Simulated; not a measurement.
SiNH8F at 12 levels of theory: results, times and hardware

SiNH8F has 11 atoms, and is taken here as neutral and with spin multiplicity 1. A run at the CCSD(T)/def2-TZVPP level (216 basis functions) took 39 s, on 4 threads of an Arm Neoverse V2. Every run below took under a minute.

Neighbour distances: Si–H 1.48 to 1.49 Å, F–H 0.97 Å, N–H 1.01 Å. No bond of normal length joins SiH4, NH3 and HF, which come within 1.61 Å. The geometry need not be a minimum. Single points, computed with an electronic-structure code. Hardware for each run: 4 threads of an Arm Neoverse V2.

Method     Basis                       Energy (hartree)  Correlation energy (hartree)  HOMO–LUMO gap (eV)  Wall time  Notes
BLYP-D4    def2-TZVPP (216 functions)  −448.94913        –                             –                   0.95 s
PBE-D4     def2-TZVPP (216 functions)  −448.65698        –                             –                   0.90 s
B97M-V     def2-TZVPP (216 functions)  −448.85824        –                             –                   4.0 s
r²SCAN-D4  def2-TZVPP (216 functions)  −448.87761        –                             –                   1.7 s
HF         STO-3G (27 functions)       −441.94740        –                             –                   0.05 s
B3LYP-D4   def2-TZVPP (216 functions)  −449.02823        –                             –                   1.1 s
PBE0-D4    def2-TZVPP (216 functions)  −448.69536        –                             9.26                1.2 s
ωB97M-V    def2-TZVPP (216 functions)  −448.88446        –                             –                   3.7 s
B2PLYP     def2-TZVPP (216 functions)  −448.75769        –                             –                   2.0 s      7 frozen orbitals
MP2        def2-QZVPP (424 functions)  −448.28717        −0.71088                      –                   8.5 s      7 frozen orbitals
RPA@PBE    def2-TZVPP (216 functions)  −448.63204        −1.11247                      –                   2.5 s      7 frozen orbitals
CCSD(T)    def2-TZVPP (216 functions)  −448.27940        −0.71989                      –                   39 s       7 frozen orbitals

With matching settings and hardware, B2PLYP/def2-TZVPP took about 0.51 times as long as B97M-V/def2-TZVPP, RPA@PBE/def2-TZVPP about 0.61 times and CCSD(T)/def2-TZVPP about 9.6 times. A ratio under one can come from fewer iterations or a quieter host. No ratio to B97M-V/def2-TZVPP is drawn for MP2/def2-QZVPP, since the runs differ in settings.

The CCSD(T)/def2-TZVPP run was launched with:
    dft run in.yaml --threads 4 --pin off --events-out ev --progress --plain --max-ram 9574MiB

Each time is the wall time of a single run on a host shared with other jobs, which makes it rough. The times of the program are those of a development build of December 2026. Unless noted, its times include a search for a lower state from other starts. The results hold for the settings shown, and need not be converged.
